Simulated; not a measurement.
# The cost of calculations on CH7BrOSi2

CH7BrOSi2 (SMILES [SiH3]OC[SiH2]Br) has 12 atoms, and is taken here as neutral and with spin multiplicity 1. A run at the RPA@PBE/cc-pVQZ level (506 basis functions) needed 27 s, on 4 threads of an Arm Neoverse V2. Every run below took under a minute.

Neighbour distances include: Si–Br 2.20 Å, Si–O 1.62 Å, Si–C 1.90 Å, C–O 1.40 Å. Single points, computed with an electronic-structure code. Each run used 4 threads of an Arm Neoverse V2.
- MP2 (def2-QZVPP, 553 functions; 21 frozen orbitals): 37 s; energy −3268.60177 hartree, correlation energy −1.29773 hartree
- RPA@PBE (cc-pVQZ, 506 functions; 21 frozen orbitals): 27 s; energy −3268.90725 hartree, correlation energy −1.68077 hartree

No ratio is drawn from the two times, since the runs differ in settings.

The RPA@PBE/cc-pVQZ run was launched with `dft run input.yaml --threads 4 --pin off --max-ram 10800MiB --backend cpu --events-out ev --progress --plain --runs-dir out`.

Times are wall-clock times, each measured once on a host shared with other jobs, which makes it rough. The times of the program are those of a development build of December 2026. Unless noted, its times include a search for a lower state from other starts. Results belong to these settings; their convergence is not shown here.
